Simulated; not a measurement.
# Timings for C4H4ClN3: HF and r²SCAN

C4H4ClN3 (SMILES Nc1cnncc1Cl) has 12 atoms, and is taken here as neutral and with spin multiplicity 1. A run at the r²SCAN-D4/def2-SVP level (136 basis functions) needed 1.8 s, on 4 threads of an Arm Neoverse V1. Every run below took under ten seconds.

Neighbour distances include: C–Cl 1.74 Å, N–N 1.30 Å, C–N 1.31 to 1.35 Å, C–C 1.39 to 1.41 Å. Single points, run with an electronic-structure code. Hardware for each run: 4 threads of an Arm Neoverse V1.

| Method | Basis | Energy (hartree) | Wall time | Notes |
| --- | --- | --- | --- | --- |
| r²SCAN-D4 | def2-SVP (136 functions) | −778.66875 | 1.8 s | no search from other starts |
| HF | STO-3G (48 functions) | −767.67229 | 0.20 s |  |

No ratio is drawn from the two times, since the runs differ in settings.

The r²SCAN-D4/def2-SVP run was launched with `dft run input.yaml --threads 4 --pin off --max-ram 7830MiB --events-out events.jsonl --progress --plain --runs-dir runs`.

Each time is the wall time of a single run on a host shared with other jobs, which makes it rough. The program was a development build of December 2026, and later builds may differ in speed. Unless noted, its times include a search for a lower state from other starts. The results hold for the settings shown, and need not be converged.
